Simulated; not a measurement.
# Timings for Hf7CO16: PBE, HSE06 and more

The system is a supercell of composition Hf7CO16 with a charge of +1 per cell. A run at the HSE06 level (24 atoms, 1×1×1 shifted k mesh) finished in 46 s, on one NVIDIA H100 GPU and 2 threads of an AMD EPYC 7R13 (Zen 3), building on an earlier run.

Cell: 24 atoms, edges of 7.192, 7.352 and 7.330 Å, angles of 58.7°, 60.8° and 60.5°, 11.41 Å³ per atom. Single points with forces, run with an electronic-structure code. Settings: a 1×1×1 shifted k mesh; spin-polarised; total moment held. Each one ran with one NVIDIA H100 GPU and 2 threads of an AMD EPYC 7R13 (Zen 3).

| Method | Basis | Gap (eV) | Largest force (eV/Å) | Net moment (μB) | Wall time | Notes |
| --- | --- | --- | --- | --- | --- | --- |
| PBE | PAW (an earlier set), 550 eV | 0.29 | 0.018 | 1.00 | 4.0 s |  |
| r²SCAN | PAW (an earlier set), 500 eV | 0.45 | 0.523 | 1.00 | 6.1 s |  |
| HSE06 | PAW (an earlier set), 420 eV | 1.43 | 1.057 | 1.00 | 46 s | started from an earlier run; also populations, field gradients and analysis of states |

No ratio to PBE is drawn for r²SCAN or HSE06, since the runs differ in settings. At one k point in this cell, the results of HSE06 may be off.

Each time is the wall time of a single run on a shared host, where other jobs can slow it. Other jobs may have used the GPU too. The program was a development build of December 2026, and later builds may differ in speed. With spin, its times can include a search for a lower state. Gaps lie between the cell's highest filled and lowest empty level on the k mesh. The 1×1×1 mesh is coarse, and a denser one would cost more. The results hold for the settings shown, and need not be converged.
